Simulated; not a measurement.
# Mg4O5: results and run times by method

Mg4O5 has 9 atoms, and is taken here with a charge of −1 and with spin multiplicity 2. A run at the PBE0-D4/def2-TZVPD level (340 basis functions) took 28 s, on 4 threads of an Arm Neoverse V1.

Neighbour distances: Mg–Mg 3.13 to 3.20 Å, Mg–O 1.82 to 1.95 Å, O–O 1.55 Å. Single points, computed with an electronic-structure code. Settings: def2-TZVPD (340 functions); unrestricted; no search from other starts. Each one ran with 4 threads of an Arm Neoverse V1.
- PBE-D4 (started from an earlier run): 16 s; energy −1176.02240 hartree
- PBE0-D4: 28 s; energy −1176.05106 hartree
- r²SCANh-D4 (started from an earlier run): 40 s; energy −1176.56726 hartree

No ratio to PBE-D4 is drawn for PBE0-D4 or r²SCANh-D4, because of different settings or a start from an earlier run. The highest filled level lies above zero in at least one run, where the extra charge is then held only by the finite basis.

The PBE0-D4 run was launched with `dft run in.yaml --threads 4 --pin off --events-out ev --progress --plain --max-ram 4787MiB`.

Times are wall-clock times, each measured once on a host shared with other jobs, which makes it rough. The times of the program are those of a development build of December 2026. Results belong to these settings; their convergence is not shown here.
